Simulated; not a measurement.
# Zr4P4 at 3 levels of theory: results, times and hardware

Zr4P4 has 8 atoms, and is taken here as neutral and with spin multiplicity 1. A run at the PBE0-D4/def2-TZVP level (308 basis functions) finished in 27 s, on 4 threads of an Arm Neoverse V2, building on an earlier run. Every run below took under a minute.

Neighbour distances: Zr–Zr 2.74 to 3.24 Å, Zr–P 2.43 to 2.69 Å, P–P 2.14 Å. Single points, run with an electronic-structure code. Settings: def2-TZVP (308 functions); no search from other starts; core potential; started from an earlier run. Hardware for each run: 4 threads of an Arm Neoverse V2.
- PBE-D4 (also forces): 13 s; energy −1553.32853 hartree, HOMO–LUMO gap 0.39 eV, dipole 4.80 D
- r²SCAN-D4: 29 s; energy −1553.83355 hartree, HOMO–LUMO gap 0.56 eV
- PBE0-D4: 27 s; energy −1553.28766 hartree, HOMO–LUMO gap 1.72 eV

No ratio to PBE-D4 is drawn for r²SCAN-D4 or PBE0-D4, since the runs differ in settings.

The PBE0-D4 run was launched with `dft run in.yaml --threads 4 --pin off --events-out ev --progress --plain --max-ram 6963MiB`.

Times are wall-clock times, each measured once on a host shared with other jobs, which makes it rough. The times of the program are those of a development build of December 2026. The results hold for the settings shown, and need not be converged.
